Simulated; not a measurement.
# What r²SCAN and CCSD(T) cost for SiHTeClF

SiHTeClF (SMILES F[Si](Cl)[TeH]) has 5 atoms, and is taken here as neutral and with spin multiplicity 2. A run at the CCSD(T)/def2-SVP level (81 basis functions) needed 29 s, on 1 thread of an Arm Neoverse V2. Every run below took under a minute.

Neighbour distances: Si–Te 2.51 Å, Si–Cl 2.07 Å, Si–F 1.63 Å, Te–H 1.67 Å. Single points, computed with an electronic-structure code. Settings: unrestricted; core potential. Each one ran with 1 thread of an Arm Neoverse V2.
- PBE0 (def2-TZVPD, 197 functions; also forces): 27 s; energy −1117.96991 hartree, dipole 1.56 D
- MP2 (def2-TZVPP, 179 functions; 15 frozen orbitals): 13 s; energy −1116.62209 hartree, correlation energy −0.99594 hartree
- CCSD(T) (def2-SVP, 81 functions; 15 frozen orbitals): 29 s; energy −1115.77077 hartree, correlation energy −0.55563 hartree

No ratio to PBE0/def2-TZVPD is drawn for MP2/def2-TZVPP or CCSD(T)/def2-SVP, since the runs differ in settings.

Another geometry was used too. Neighbour distances: Si–Te 2.50 Å, Si–Cl 2.03 Å, Si–F 1.63 Å, Te–H 1.64 Å. Single point, computed with an electronic-structure code. Settings: def2-SVP (81 functions); unrestricted; no search from other starts; core potential. r²SCAN-D4 took 6.0 s on 1 thread of an Arm Neoverse V2. Result: energy −1117.92973 hartree.

The CCSD(T)/def2-SVP run was launched with `dft run input.yaml --threads 1 --pin off --max-ram 2610MiB --events-out events.jsonl --progress --plain --runs-dir runs`.

Times are wall-clock times, each measured once on a host shared with other jobs, which makes it rough. The program was a development build of December 2026, and later builds may differ in speed. Unless noted, its times include a search for a lower state from other starts. Results belong to these settings; their convergence is not shown here.
